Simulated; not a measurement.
# Timings for LiGeH2F: HF and r²SCAN

LiGeH2F has 5 atoms, and is taken here as neutral and with spin multiplicity 1. A run at the r²SCAN-D4/def2-SVP level (65 basis functions) finished in 1.4 s, on 1 thread of an AMD EPYC 7R43 (Zen 3). Every run below took under ten seconds.

Neighbour distances: Ge–F 2.08 Å, Li–Ge 2.50 Å, Li–F 1.82 Å. No bond of normal length joins LiGeF, H and H, which come within 0.82 Å. Single points, computed with an electronic-structure code. Hardware for each run: 1 thread of an AMD EPYC 7R43 (Zen 3).

| Method | Basis | Energy (hartree) | Wall time | Notes |
| --- | --- | --- | --- | --- |
| r²SCAN-D4 | def2-SVP (65 functions) | −2185.12953 | 1.4 s | no search from other starts |
| HF | STO-3G (30 functions) | −2158.17857 | 0.22 s |  |

No cost ratio is given, since the runs differ in settings.

The r²SCAN-D4/def2-SVP run was launched with `dft run input.yaml --threads 1 --pin off --max-ram 2610MiB --events-out events.jsonl --progress --plain --runs-dir runs`.

Times are wall-clock times, each measured once on a shared host, where other jobs can slow it. The times of the program are those of a development build of December 2026. Unless noted, its times include a search for a lower state from other starts. Results belong to these settings; their convergence is not shown here.
